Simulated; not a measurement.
# Timings for Ba2S2: PBE, CCSD(T) and more

Ba2S2 has 4 atoms, and is taken here with a charge of −1 and with spin multiplicity 4, which need not be its ground state. A run at the CCSD(T)/def2-SVPD level (120 basis functions) needed 75 s, on 2 threads of an Intel Xeon Platinum 8259CL (Cascade Lake), building on an earlier run.

Neighbour distances: Ba–Ba 4.62 Å, Ba–S 2.91 Å. Single points, computed with an electronic-structure code. Settings: unrestricted; no search from other starts; core potential; started from an earlier run. Each one ran with 2 threads of an Intel Xeon Platinum 8259CL (Cascade Lake).

| Method | Basis | Energy (hartree) | Correlation energy (hartree) | Wall time | Notes |
| --- | --- | --- | --- | --- | --- |
| PBE-D4 | def2-TZVPD (172 functions) | −847.25544 | – | 7.0 s |  |
| r²SCAN-D4 | def2-TZVPD (172 functions) | −847.52079 | – | 15 s |  |
| HF | def2-TZVPD (172 functions) | −845.48656 | – | 12 s |  |
| LC-ωPBE | def2-TZVPD (172 functions) | −847.34476 | – | 22 s |  |
| PBE0-D4 | def2-TZVPD (172 functions) | −847.27252 | – | 11 s |  |
| ωB97M-V | def2-TZVPD (172 functions) | −847.34588 | – | 48 s |  |
| B2PLYP | def2-TZVPD (172 functions) | −847.11149 | – | 22 s | 10 frozen orbitals |
| MP2 | def2-TZVPD (172 functions) | −846.14645 | −0.65988 | 8.0 s | 10 frozen orbitals |
| RPA@PBE | def2-TZVPD (172 functions) | −846.56572 | −1.13471 | 11 s | 10 frozen orbitals |
| CCSD(T) | def2-SVPD (120 functions) | −845.75304 | −0.57184 | 75 s | 10 frozen orbitals |

No ratio to PBE-D4/def2-TZVPD is drawn for the higher levels, because of different settings or a start from an earlier run. The highest filled level lies above zero in at least one run, where the extra charge is then held only by the finite basis.

The CCSD(T)/def2-SVPD run was launched with `dft run in.yaml --threads 2 --pin off --events-out ev --progress --plain --max-ram 4352MiB`.

Each time is the wall time of a single run on a shared host, where other jobs can slow it. The times of the program are those of a development build of December 2026. Results belong to these settings; their convergence is not shown here.
